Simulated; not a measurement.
How long does CCSDT(Q) take for GaAl2H?

GaAl2H has 4 atoms, and is taken here as neutral and with spin multiplicity 3, which need not be its ground state. A run at the CCSDT(Q)/cc-pVDZ level (68 basis functions) finished in 58 s, on 1 thread of an Arm Neoverse V1. Every run below took under a minute.

Neighbour distances: Ga–Al 2.60 Å, Al–Al 2.58 Å, Al–H 1.87 Å. Single points, computed with an electronic-structure code.

Method               Basis                    Energy (hartree)  Correlation energy (hartree)  Wall time  Hardware                                            Notes
PBE                  cc-pVDZ (68 functions)   −2409.66218       –                             3.8 s      1 thread, Arm Neoverse V1                           unrestricted
revPBE               cc-pVDZ (68 functions)   −2409.98425       –                             4.0 s      1 thread, Arm Neoverse V1                           unrestricted
r²SCAN               cc-pVDZ (68 functions)   −2410.14558       –                             13 s       1 thread, Arm Neoverse V1                           unrestricted
HF                   cc-pVDZ (68 functions)   −2407.56955       –                             4.6 s      1 thread, Arm Neoverse V1                           unrestricted
B3LYP                cc-pVDZ (68 functions)   −2410.30916       –                             5.5 s      1 thread, Arm Neoverse V1                           unrestricted
PBE0                 cc-pVDZ (68 functions)   −2409.73910       –                             6.5 s      1 thread, Arm Neoverse V1                           unrestricted
ωB97M-V              cc-pVDZ (68 functions)   −2410.07460       –                             36 s       1 thread, Arm Neoverse V1                           unrestricted
B2PLYP               cc-pVDZ (68 functions)   −2409.55527       –                             8.0 s      1 thread, Arm Neoverse V1                           24 frozen orbitals; unrestricted
MP2                  cc-pVDZ (68 functions)   −2407.72516       −0.16674                      8.0 s      1 thread, Arm Neoverse V1                           24 frozen orbitals; restricted open-shell; also forces
RPA@PBE              cc-pVDZ (68 functions)   −2407.86679       −0.33539                      6.0 s      1 thread, Arm Neoverse V1                           24 frozen orbitals; unrestricted
FIC-NEVPT4(SD)(4,8)  STO-3G (37 functions)    −2379.56979       –                             22 s       1 thread, Arm Neoverse V1                           frozen core; restricted open-shell
CCSD(T)              cc-pVDZ (68 functions)   −2407.77383       −0.20429                      15 s       1 thread, Arm Neoverse V1                           24 frozen orbitals; unrestricted
CCSD(T)              cc-pVTZ (125 functions)  −2407.88648       −0.23032                      33 s       1 × NVIDIA H100 + 2 threads, AMD EPYC 7R13 (Zen 3)  24 frozen orbitals; unrestricted; also forces
CCSDT(Q)             cc-pVDZ (68 functions)   −2407.77737       −0.20782                      58 s       1 thread, Arm Neoverse V1                           24 frozen orbitals; unrestricted

No ratio to PBE/cc-pVDZ is drawn for the higher levels, because of different hardware or settings or searches for a lower state. ⟨S²⟩ of the unrestricted determinant reaches 2.24, against 2.00 for a pure spin state. CCSDT(Q)/cc-pVDZ lies 3.54 millihartree below CCSD(T)/cc-pVDZ. The T1 diagnostic reaches 0.055, so coupled cluster is less dependable here than usual.

The CCSDT(Q)/cc-pVDZ run was launched with:
    dft run in.yaml --threads 1 --pin off --events-out ev --progress --plain --max-ram 2393MiB

Each time is the wall time of a single run on a shared host, where other jobs can slow it. Other jobs may have used the GPU too. The program was a development build of December 2026, and later builds may differ in speed. Unless noted, its times include a search for a lower state from other starts. Results belong to these settings; their convergence is not shown here.
